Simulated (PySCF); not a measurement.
The cost of calculations on C3H7AlFN

C3H7AlFN (SMILES FCCC#[N+][AlH3-]) has 13 atoms, and is taken here as neutral and with spin multiplicity 1. An NMR calculation at the B3LYP/pcSseg-1 level (144 basis functions) took 16 s in PySCF, on 1 thread of an Arm Neoverse V1.

Neighbour distances include: Al–N 2.04 Å, C–F 1.36 Å, C–N 1.15 Å, C–C 1.45 to 1.53 Å. NMR calculations, run with PySCF 2.14.0 (with in-house routines). Settings: pcSseg-1 (144 functions); density fitting. Hardware for each run: 1 thread of an Arm Neoverse V1.

Method    Mean C shielding (ppm)  Mean H shielding (ppm)  HOMO–LUMO gap (eV)  Wall time
BLYP      100.3                   27.52                   3.86                18 s
PBE       105.2                   27.28                   3.85                18 s
B3LYP     104.8                   27.60                   5.61                16 s
PBE0      110.3                   27.44                   6.07                12 s
mPW1PW91  109.4                   27.51                   6.07                13 s

With matching settings and hardware, PBE0 took about 0.70 times as long as PBE. A ratio under one can come from fewer iterations or a quieter host.

Times are wall-clock times, each measured once on a shared host, where other jobs can slow it. The results hold for the settings shown, and need not be converged.
